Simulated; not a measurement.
How long does HSE06 take for Al48CN48?

The system is a supercell of composition Al48CN48 with a charge of −1 per cell. A run at the HSE06 level (97 atoms, 1×1×1 shifted k mesh) needed 3.5 min, on 8 threads of an Intel Xeon Platinum 8559C (Emerald Rapids), building on an earlier run. Every run below took under five minutes.

Cell: 97 atoms, edges of 10.842, 10.842 and 10.035 Å, angles of 90°, 90° and 120°, 10.53 Å³ per atom. Single points with forces, run with an electronic-structure code. Settings: a 1×1×1 shifted k mesh; spin-polarised; total moment held. Each run used 8 threads of an Intel Xeon Platinum 8559C (Emerald Rapids).

Method  Basis                         Gap (eV)  Largest force (eV/Å)  Net moment (μB)  Wall time  Notes
PBE     PAW (an earlier set), 420 eV  0.87      0.030                 1.00             9.6 s      started from an earlier run
r²SCAN  PAW (an earlier set), 500 eV  1.30      0.197                 1.00             32 s
HSE06   PAW (an earlier set), 420 eV  2.10      0.438                 1.00             3.5 min    started from an earlier run; also populations, field gradients and analysis of states

No ratio to PBE is drawn for r²SCAN or HSE06, since the runs differ in settings. The gap is 1.23 eV wider with HSE06 than with PBE.

The HSE06 run was launched with:
    dft run input.yaml --threads 8 --pin off --max-ram 18841MiB --backend cpu --events-out ev --progress --plain --runs-dir out

Each time is the wall time of a single run on a host shared with other jobs, which makes it rough. The times of the program are those of a development build of December 2026. With spin, its times can include a search for a lower state. Gaps lie between the cell's highest filled and lowest empty level on the k mesh. The results hold for the settings shown, and need not be converged.
